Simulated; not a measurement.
# How long does RPA@PBE take for Ga4F5?

Ga4F5 has 9 atoms, and is taken here with a charge of +1 and with spin multiplicity 1. A run at the RPA@PBE/def2-TZVP level (347 basis functions) took 36 s, on 4 threads of an Arm Neoverse N1, building on an earlier run. Every run below took under five minutes.

Neighbour distances: Ga–F 1.72 to 2.10 Å. No bond of normal length joins Ga4F4 and F, which come within 2.24 Å. Single points, run with an electronic-structure code. Settings: def2-TZVP (347 functions); no search from other starts. Each run used 4 threads of an Arm Neoverse N1.

| Method | Energy (hartree) | Correlation energy (hartree) | HOMO–LUMO gap (eV) | Wall time | Notes |
| --- | --- | --- | --- | --- | --- |
| PBE-D4 | −8197.35859 | – | 4.36 | 12 s | started from an earlier run |
| r²SCAN-D4 | −8198.72378 | – | 4.71 | 26 s | started from an earlier run |
| LC-ωPBE | −8197.65371 | – | 10.58 | 18 s | started from an earlier run |
| PBE0-D4 | −8197.49031 | – | 6.06 | 44 s | started from an earlier run |
| ωB97M-V | −8198.46768 | – | – | 81 s | also forces |
| B2PLYP | −8197.27211 | – | – | 2.5 min | 41 frozen orbitals; started from an earlier run; also forces |
| MP2 | −8192.62471 | −2.06806 | – | 46 s | 41 frozen orbitals; started from an earlier run |
| RPA@PBE | −8193.44266 | −3.06961 | – | 36 s | 41 frozen orbitals; started from an earlier run |

No ratio to PBE-D4 is drawn for the higher levels, because of different settings or a start from an earlier run.

The RPA@PBE run was launched with `dft run in.yaml --threads 4 --pin off --events-out ev --progress --plain --max-ram 6963MiB`.

Times are wall-clock times, each measured once on a shared host, where other jobs can slow it. The program was a development build of December 2026, and later builds may differ in speed. The results hold for the settings shown, and need not be converged.
